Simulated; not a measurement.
# How long does RPA@PBE take for Bi3?

Bi3 has 3 atoms, and is taken here with a charge of +1 and with spin multiplicity 3, which need not be its ground state. A run at the RPA@PBE/def2-TZVP level (150 basis functions) took 6.0 s, on 2 threads of an Intel Xeon 6975P-C (Granite Rapids), building on an earlier run.

Neighbour distances: Bi–Bi 2.89 to 3.40 Å. Single points, computed with an electronic-structure code. Settings: def2-TZVP (150 functions); unrestricted; no search from other starts; core potential; started from an earlier run. Each run used 2 threads of an Intel Xeon 6975P-C (Granite Rapids).

| Method | Energy (hartree) | Correlation energy (hartree) | Wall time | Notes |
| --- | --- | --- | --- | --- |
| PBE-D4 | −643.82826 | – | 2.4 s |  |
| revPBE-D4 | −643.97918 | – | 2.4 s |  |
| B97M-V | −643.70344 | – | 8.5 s |  |
| r²SCAN-D4 | −644.03354 | – | 4.6 s |  |
| HF | −640.55045 | – | 3.3 s |  |
| B3LYP-D4 | −643.95586 | – | 3.8 s |  |
| HSE06-D4 | −643.73989 | – | 3.6 s |  |
| PBE0-D4 | −643.74083 | – | 3.6 s |  |
| PBE-QIDH | −643.05570 | – | 6.0 s | 12 frozen orbitals |
| MP2 | −641.74591 | −1.19545 | 3.7 s | 12 frozen orbitals |
| RPA@PBE | −641.98979 | −1.51650 | 6.0 s | 12 frozen orbitals |

No ratio to PBE-D4 is drawn for the higher levels, because of a start from an earlier run. ⟨S²⟩ of the unrestricted determinant reaches 2.94, against 2.00 for a pure spin state.

The RPA@PBE run was launched with `dft run in.yaml --threads 2 --pin off --events-out ev --progress --plain --max-ram 4352MiB`.

Each time is the wall time of a single run on a shared host, where other jobs can slow it. The program was a development build of December 2026, and later builds may differ in speed. Results belong to these settings; their convergence is not shown here.
